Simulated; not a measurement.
# How long does r²SCAN take for C2H4Al2F?

C2H4Al2F has 9 atoms, and is taken here as neutral and with spin multiplicity 2. A run at the r²SCAN-D4/def2-SVP level (98 basis functions) finished in 3.6 s, on 2 threads of an Arm Neoverse V1. Every run below took under ten seconds.

Neighbour distances include: Al–Al 2.61 Å, Al–F 1.65 Å, Al–C 1.99 to 2.03 Å, C–C 1.36 Å. Single points, computed with an electronic-structure code. Settings: unrestricted. Each one ran with 2 threads of an Arm Neoverse V1.

| Method | Basis | Energy (hartree) | Wall time | Notes |
| --- | --- | --- | --- | --- |
| r²SCAN-D4 | def2-SVP (98 functions) | −662.86903 | 3.6 s | no search from other starts |
| HF | STO-3G (37 functions) | −653.11596 | 0.30 s |  |

No ratio is drawn from the two times, since the runs differ in settings. ⟨S²⟩ of the unrestricted determinant reaches 1.06, against 0.75 for a pure spin state.

The r²SCAN-D4/def2-SVP run was launched with `dft run input.yaml --threads 2 --pin off --max-ram 4350MiB --events-out events.jsonl --progress --plain --runs-dir runs`.

Each time is the wall time of a single run on a shared host, where other jobs can slow it. The times of the program are those of a development build of December 2026. Unless noted, its times include a search for a lower state from other starts. The results hold for the settings shown, and need not be converged.
